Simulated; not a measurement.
# Timings for Ca4O3: PBE, CCSD(T) and more

Ca4O3 has 7 atoms, and is taken here as neutral and with spin multiplicity 1. A run at the CCSD(T)/def2-SVP level (138 basis functions) took 43 s, on 4 threads of an Arm Neoverse V2, building on an earlier run. Every run below took under a minute.

Neighbour distances: Ca–Ca 3.13 to 3.42 Å, Ca–O 2.13 to 2.17 Å. Single points, run with an electronic-structure code. Settings: no search from other starts; started from an earlier run. Each one ran with 4 threads of an Arm Neoverse V2.

| Method | Basis | Energy (hartree) | Correlation energy (hartree) | HOMO–LUMO gap (eV) | Dipole (D) | Wall time | Notes |
| --- | --- | --- | --- | --- | --- | --- | --- |
| LDA | def2-TZVP (237 functions) | −2927.56959 | – | 1.08 | – | 2.5 s |  |
| PBE-D4 | def2-TZVP (237 functions) | −2935.36884 | – | 1.06 | 2.64 | 5.0 s | also forces |
| B97M-V | def2-TZVP (237 functions) | −2935.71165 | – | 1.01 | – | 19 s |  |
| r²SCAN-D4 | def2-TZVP (237 functions) | −2936.22142 | – | 1.12 | – | 10 s |  |
| CAM-B3LYP-D4 | def2-TZVP (237 functions) | −2936.50682 | – | 3.03 | – | 9.0 s |  |
| PBE0-D4 | def2-TZVP (237 functions) | −2935.50890 | – | 1.83 | – | 9.5 s |  |
| MP2 | def2-TZVP (237 functions) | −2933.58349 | −1.60687 | – | – | 9.0 s | 23 frozen orbitals |
| CCSD(T) | def2-SVP (138 functions) | −2932.55468 | −1.17620 | – | – | 43 s | 23 frozen orbitals |

No ratio to PBE-D4/def2-TZVP is drawn for the higher levels, since the runs differ in settings.

The CCSD(T)/def2-SVP run was launched with `dft run in.yaml --threads 4 --pin off --events-out ev --progress --plain --max-ram 4787MiB`.

Each time is the wall time of a single run on a shared host, where other jobs can slow it. The program was a development build of December 2026, and later builds may differ in speed. Results belong to these settings; their convergence is not shown here.
